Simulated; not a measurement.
# C4H5ClOSi at 3 levels of theory: results, times and hardware

C4H5ClOSi (SMILES [SiH3]c1ccoc1Cl) has 12 atoms, and is taken here as neutral and with spin multiplicity 1. A run at the CCSD(T)/def2-SVP level (131 basis functions) needed 46 s, on 2 threads of an Intel Xeon at 2.5 GHz (Skylake/Cascade Lake). Every run below took under a minute.

Neighbour distances include: C–Cl 1.71 Å, Si–C 1.87 Å, C–O 1.35 to 1.37 Å, C–C 1.36 to 1.45 Å. Single points, run with an electronic-structure code. Each run used 2 threads of an Intel Xeon at 2.5 GHz (Skylake/Cascade Lake).

| Method | Basis | Energy (hartree) | Correlation energy (hartree) | Wall time | Notes |
| --- | --- | --- | --- | --- | --- |
| MP2 | def2-TZVPP (309 functions) | −978.92383 | −1.17554 | 32 s | 15 frozen orbitals |
| CCSD(T) | def2-SVP (131 functions) | −978.25031 | −1.02395 | 46 s | 15 frozen orbitals |

No cost ratio is given, since the runs differ in settings.

Another geometry was used too. Neighbour distances include: C–Cl 1.70 Å, Si–C 1.87 Å, C–O 1.34 to 1.35 Å, C–C 1.36 to 1.43 Å. Single point, computed with an electronic-structure code. Settings: def2-SVP (131 functions); no search from other starts. r²SCAN-D4 took 5.1 s on 2 threads of an Intel Xeon at 2.5 GHz (Skylake/Cascade Lake). Result: energy −979.72987 hartree, HOMO–LUMO gap 4.80 eV.

The CCSD(T)/def2-SVP run was launched with `dft run input.yaml --threads 2 --pin off --max-ram 5220MiB --events-out events.jsonl --progress --plain --runs-dir runs`.

Each time is the wall time of a single run on a shared host, where other jobs can slow it. The program was a development build of December 2026, and later builds may differ in speed. Unless noted, its times include a search for a lower state from other starts. Results belong to these settings; their convergence is not shown here.
